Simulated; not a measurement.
# Timings for CH6NO3Ta: PBE, CCSD(T) and more

CH6NO3Ta has 12 atoms, and is taken here as neutral and with spin multiplicity 3, which need not be its ground state. A run at the CCSD(T)/def2-SVP level (132 basis functions) finished in 5.1 min, on 2 threads of an Arm Neoverse V2.

Neighbour distances include: Ta–O 1.93 to 1.95 Å, Ta–N 1.79 Å, C–N 1.42 Å, O–H 0.97 Å. Single points, computed with an electronic-structure code. Settings: def2-TZVP (231 functions); unrestricted; no search from other starts; core potential. Each one ran with 4 threads of an AMD EPYC 7R43 (Zen 3).
- PBE-D4 (started from an earlier run): 5.5 s; energy −379.02979 hartree
- r²SCAN-D4 (started from an earlier run): 19 s; energy −379.20998 hartree
- PBE0-D4: 16 s; energy −378.97751 hartree

No ratio to PBE-D4 is drawn for r²SCAN-D4 or PBE0-D4, because of different settings or a start from an earlier run.

Another geometry was used too. Neighbour distances include: Ta–O 1.91 to 1.92 Å, Ta–N 1.98 Å, C–N 1.40 Å, O–H 0.96 Å. Single points, computed with an electronic-structure code. Settings: unrestricted; core potential. Hardware for each run: 2 threads of an Arm Neoverse V2.
- MP2 (def2-TZVPP, 295 functions; 5 frozen orbitals): 41 s; energy −378.51836 hartree, correlation energy −1.45292 hartree
- CCSD(T) (def2-SVP, 132 functions; 5 frozen orbitals): 5.1 min; energy −377.82359 hartree, correlation energy −1.17753 hartree

No ratio is drawn from the two times, since the runs differ in settings.

The CCSD(T)/def2-SVP run was launched with `dft run input.yaml --threads 2 --pin off --max-ram 6090MiB --events-out events.jsonl --progress --plain --runs-dir runs`.

Times are wall-clock times, each measured once on a shared host, where other jobs can slow it. The times of the program are those of a development build of December 2026. Unless noted, its times include a search for a lower state from other starts. The results hold for the settings shown, and need not be converged.
